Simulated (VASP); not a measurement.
# Timings for UGa3: PBE, r²SCAN and more

The system is a crystal of composition UGa3. A run at the r²SCAN level (8 atoms, 8×8×4 k mesh) finished in 24 min in VASP, with 4 MPI ranks on an AMD EPYC 9R14 (Zen 4).

Cell: 8 atoms, space group Pm-3m, edges of 6.039, 6.039 and 8.540 Å, angles of 45°, 45° and 60°, 19.47 Å³ per atom. Single points with populations, run with VASP 6.6.1. Settings: an 8×8×4 k mesh; spin-polarised.

| Method | Basis | Gap (eV) | Pressure (GPa) | Wall time | Hardware | Notes |
| --- | --- | --- | --- | --- | --- | --- |
| PBE | PAW (Ga_d, U), 500 eV | none | −0.2 | 12 min | 1 MPI rank, Intel Xeon Platinum 8488C (Sapphire Rapids) |  |
| PBEsol | PAW (Ga_d, U), 500 eV | none | −4.8 | 7.3 min | 1 MPI rank, Intel Xeon Platinum 8488C (Sapphire Rapids) |  |
| r²SCAN | PAW (Ga_d, U), 800 eV | none | −1.0 | 24 min | 4 MPI ranks, AMD EPYC 9R14 (Zen 4) | also fields on a grid |

No ratio to PBE is drawn for r²SCAN, since the runs differ in hardware and settings. The time of r²SCAN includes a first step with PBE, which took 4.7 min.

Each step of the r²SCAN run was launched with `mpirun -np 4 vasp_std > vasp.out`.

Times are wall-clock times, each measured once on a host shared with other jobs, which makes it rough. Some runs may not have reached the lowest state. The results hold for the settings shown, and need not be converged.
